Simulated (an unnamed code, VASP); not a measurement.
# What r²SCAN cost for Zr2AgAs3

The system is a crystal of composition Zr2AgAs3. A relaxation of cell and atoms at the r²SCAN+rVV10 level (6 atoms, 8×8×8 k mesh) finished in 3.5 min in the unnamed code, on 2 threads of an AMD EPYC 7R13 (Zen 3).

Starting cell: 6 atoms, space group Immm, edges of 8.169 Å, angles of 156°, 147.1° and 41.1°, 20.01 Å³ per atom. Relaxation of cell and atoms, run with the unnamed code. Settings: plane waves to 500 eV with PAW; an 8×8×8 k mesh; no spin polarisation. r²SCAN+rVV10 took 3.5 min on 2 threads of an AMD EPYC 7R13 (Zen 3). Result: relaxed volume 20.52 Å³/atom, no gap.

The cell is the same as at the start above. Single point with forces and stress, computed with VASP 6.6.1. Settings: plane waves to 500 eV with PAW (Ag, As, Zr_sv); an 8×8×8 k mesh; no spin polarisation; PBEsol with 1 MPI rank on an AMD EPYC (Zen 5). Result: no gap, pressure 0.3 GPa, largest force 0.014 eV/Å.

The r²SCAN+rVV10 run was launched with `dft run input.yaml --threads 2 --pin off --max-ram 29491MiB --backend cpu --events-out ev --progress --plain --runs-dir out`.

Times are wall-clock times, each measured once on a shared host, where other jobs can slow it. The times of the unnamed code are those of a development build of December 2026. Results belong to these settings; their convergence is not shown here.
